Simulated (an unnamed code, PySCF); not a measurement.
# What PBE cost for C2H5ClOSi

C2H5ClOSi (SMILES C=CO[SiH2]Cl) has 10 atoms, and is taken here as neutral and with spin multiplicity 1. A run at the MP2/def2-TZVPP level (247 basis functions) finished in the unnamed code, on 2 threads of an Arm Neoverse V1.

Neighbour distances include: Si–Cl 2.06 Å, Si–O 1.66 Å, C–O 1.35 Å, C–C 1.33 Å. NMR calculations, computed with PySCF 2.14.0 (with in-house routines). Settings: pcSseg-2 (264 functions); density fitting. Hardware for each run: 1 thread of an Arm Neoverse V2.

| Method | Mean C shielding (ppm) | Mean H shielding (ppm) | HOMO–LUMO gap (eV) | Wall time |
| --- | --- | --- | --- | --- |
| KT2 | 60.1 | 25.78 | 5.09 | 34 s |
| PBE | 50.3 | 25.70 | 5.10 | 34 s |
| B3LYP | 48.7 | 26.05 | 6.78 | 28 s |
| CAM-B3LYP | 49.3 | 25.98 | 9.59 | 38 s |
| PBE0 | 53.3 | 25.85 | 7.22 | 28 s |

On like hardware and at like settings, PBE0 took about 0.81 times as long as PBE. A ratio under one can come from fewer iterations or a quieter host.

Another geometry was used too. Neighbour distances include: Si–Cl 2.08 Å, Si–O 1.68 Å, C–O 1.37 Å, C–C 1.34 Å. Single points, run with the unnamed code. Hardware for each run: 2 threads of an Arm Neoverse V1.

| Method | Basis | Energy (hartree) | Correlation energy (hartree) | Notes |
| --- | --- | --- | --- | --- |
| MP2 | def2-TZVPP (247 functions) | −902.96320 | −0.86785 | 13 frozen orbitals |
| CCSD(T) | def2-SVP (103 functions) | −902.39860 | −0.74934 | 13 frozen orbitals |

Another geometry was used too. Neighbour distances include: Si–Cl 1.99 Å, Si–O 1.62 Å, C–O 1.35 Å, C–C 1.32 Å. Single point, run with the unnamed code. Settings: def2-SVP (103 functions); no search from other starts; r²SCAN-D4 on 2 threads of an Arm Neoverse V1. Result: energy −903.68983 hartree.

The MP2/def2-TZVPP run was launched with `dft run input.yaml --threads 2 --pin off --max-ram 4350MiB --events-out events.jsonl --progress --plain --runs-dir runs`.

Times are wall-clock times, each measured once on a shared host, where other jobs can slow it. Results belong to these settings; their convergence is not shown here.
